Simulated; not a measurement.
Timings for C2HNNa: HF and r²SCAN

C2HNNa has 5 atoms, and is taken here as neutral and with spin multiplicity 2. A run at the r²SCAN-D4/def2-SVP level (62 basis functions) took 2.4 s, on 1 thread of an Intel Xeon Platinum 8488C (Sapphire Rapids). Every run below took under ten seconds.

Neighbour distances include: Na–N 2.08 Å, Na–C 2.22 to 2.39 Å, C–N 1.33 to 1.43 Å, C–C 1.42 Å. Single points, computed with an electronic-structure code. Settings: unrestricted. Each run used 1 thread of an Intel Xeon Platinum 8488C (Sapphire Rapids).

Method     Basis                    Energy (hartree)  Wall time  Notes
r²SCAN-D4  def2-SVP (62 functions)  −293.42374        2.4 s      no search from other starts
HF         STO-3G (25 functions)    −288.82017        0.18 s

No cost ratio is given, since the runs differ in settings.

The r²SCAN-D4/def2-SVP run was launched with:
    dft run input.yaml --threads 1 --pin off --max-ram 2610MiB --events-out events.jsonl --progress --plain --runs-dir runs

Each time is the wall time of a single run on a host shared with other jobs, which makes it rough. The program was a development build of December 2026, and later builds may differ in speed. Unless noted, its times include a search for a lower state from other starts. Results belong to these settings; their convergence is not shown here.
